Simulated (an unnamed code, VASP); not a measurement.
# The cost of calculations on BrCl

The system is a crystal of composition BrCl. A run at the G₀W₀@PBE level (4 atoms, 4×4×2 k mesh) needed 8.0 min in the unnamed code, on 2 threads of an Arm Neoverse V1.

Cell: 4 atoms, space group Cmcm, edges of 3.927, 3.927 and 7.709 Å, angles of 90°, 90° and 71°, 28.10 Å³ per atom. Single points, computed with the unnamed code. Settings: no spin polarisation.

| Method | Basis | k mesh | Gap (eV) | Pressure (GPa) | Largest force (eV/Å) | Wall time | Hardware | Notes |
| --- | --- | --- | --- | --- | --- | --- | --- | --- |
| PBE | PAW, 420 eV | 6×6×2 | 1.78 | 2.1 | 0.002 | 3.1 s | 4 threads, Arm Neoverse N1 | also forces, stress and fields on a grid |
| r²SCAN | PAW, 500 eV | 8×8×4 | 1.99 | 0.8 | 0.033 | 5.0 s | 4 threads, Intel Xeon 6975P-C (Granite Rapids) | also forces, stress and bands on a path |
| HF | PAW, 420 eV | 6×6×2 | 10.05 | 2.6 | 0.352 | 5.0 min | 2 threads, Arm Neoverse N1 | also forces, stress, bands on a path and fields on a grid |
| HSE06 | PAW, 420 eV | 4×4×2 | 3.05 | 0.5 | 0.345 | 23 s | 4 threads, Arm Neoverse N1 | also forces and stress |
| PBE0 | PAW, 420 eV | 6×6×2 | 3.77 | 0.5 | 0.346 | 3.4 min | 2 threads, Arm Neoverse N1 | also forces, stress and bands on a path |
| G₀W₀@HSE06 | PAW, 420 eV | 4×4×2 | 4.29 | – | – | 13 min | 2 threads, Arm Neoverse V1 | 422 empty bands; screening to 140 eV; contour deformation |
| G₀W₀@LDA | PAW, 420 eV | 4×4×2 | 3.41 | – | – | 7.9 min | 2 threads, Arm Neoverse V1 | 422 empty bands; screening to 140 eV; contour deformation |
| G₀W₀@PBE | PAW, 420 eV | 4×4×2 | 3.55 | – | – | 8.0 min | 2 threads, Arm Neoverse V1 | 422 empty bands; screening to 140 eV; contour deformation |

No ratio to PBE is drawn for the higher levels, since the runs differ in hardware or settings. From PBE to PBE0 the gap goes from 1.78 to 3.77 eV. The 4.29 eV of G₀W₀@HSE06 is a quasiparticle gap; its starting point has 3.05 eV.

The cell is the same as above. Single points, run with VASP 6.6.1. Settings: a 4×4×2 k mesh; no spin polarisation.

| Method | Basis | Gap (eV) | Pressure (GPa) | Largest force (eV/Å) | Hardware | Notes |
| --- | --- | --- | --- | --- | --- | --- |
| HF | PAW (Br, Cl), 400 eV | 10.13 | 1.8 | 0.451 | 1 MPI rank, Intel Xeon Platinum 8375C (Ice Lake) | also forces and stress |
| HSE06 | PAW (Br, Cl), 400 eV | 3.06 | 0.3 | 0.381 | 1 MPI rank, Intel Xeon Platinum 8375C (Ice Lake) | also forces and stress |
| G₀W₀@r²SCAN | PAW (Br_GW, Cl_GW), 500 eV | 3.75 | – | – | 1 MPI rank, Intel Xeon 6975P-C (Granite Rapids) | 196 bands; screening to 80 eV; PRECFOCK = Fast |

The 3.75 eV of G₀W₀@r²SCAN is a quasiparticle gap; its starting point has 2.05 eV.

Starting cell: 4 atoms, space group Cmcm, edges of 4.646, 4.646 and 7.811 Å, angles of 90°, 90° and 64.1°, 37.90 Å³ per atom. Relaxations of cell and atoms, computed with the unnamed code. Settings: an 8×8×4 k mesh; no spin polarisation.

| Method | Basis | Relaxed volume (Å³/atom) | Gap (eV) | Wall time | Hardware | Notes |
| --- | --- | --- | --- | --- | --- | --- |
| PBE-D3(BJ) | PAW, 420 eV | 29.82 | 1.73 | 18 s | 4 threads, Intel Xeon Platinum 8488C (Sapphire Rapids) |  |
| r²SCAN | PAW, 500 eV | 30.94 | 2.04 | 2.4 min | 1 thread, Arm Neoverse V2 | also fields on a grid |

No ratio is drawn from the two times, since the runs differ in hardware and settings.

The G₀W₀@PBE run was launched with `dft run input.yaml --threads 2 --pin off --max-ram 3686MiB --backend cpu --events-out ev --progress --plain --runs-dir out`.

Each time is the wall time of a single run on a shared host, where other jobs can slow it. The times of the unnamed code are those of a development build of December 2026. Gaps are read on the k mesh, which can miss the band edges. Results belong to these settings; their convergence is not shown here.
